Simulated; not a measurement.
# C9H14O3Ti at 3 levels of theory: results, times and hardware

C9H14O3Ti has 27 atoms, and is taken here as neutral and with spin multiplicity 3, which need not be its ground state. A run at the PBE0-D4/def2-SVP level (269 basis functions) finished in 58 s, on 4 threads of an Arm Neoverse V1.

Neighbour distances include: Ti–O 1.78 to 1.79 Å, Ti–C 2.09 Å, C–O 1.39 Å, C–C 1.40 to 1.41 Å. Single points, computed with an electronic-structure code. Settings: def2-SVP (269 functions); unrestricted; no search from other starts. Hardware for each run: 4 threads of an Arm Neoverse V1.

| Method | Energy (hartree) | Wall time | Notes |
| --- | --- | --- | --- |
| PBE-D4 | −1425.11030 | 27 s | started from an earlier run |
| r²SCAN-D4 | −1425.66011 | 42 s | started from an earlier run |
| PBE0-D4 | −1425.14308 | 58 s |  |

No ratio to PBE-D4 is drawn for r²SCAN-D4 or PBE0-D4, because of different settings or a start from an earlier run.

The PBE0-D4 run was launched with `dft run in.yaml --threads 4 --pin off --events-out ev --progress --plain --max-ram 6963MiB`.

Times are wall-clock times, each measured once on a host shared with other jobs, which makes it rough. The program was a development build of December 2026, and later builds may differ in speed. Results belong to these settings; their convergence is not shown here.
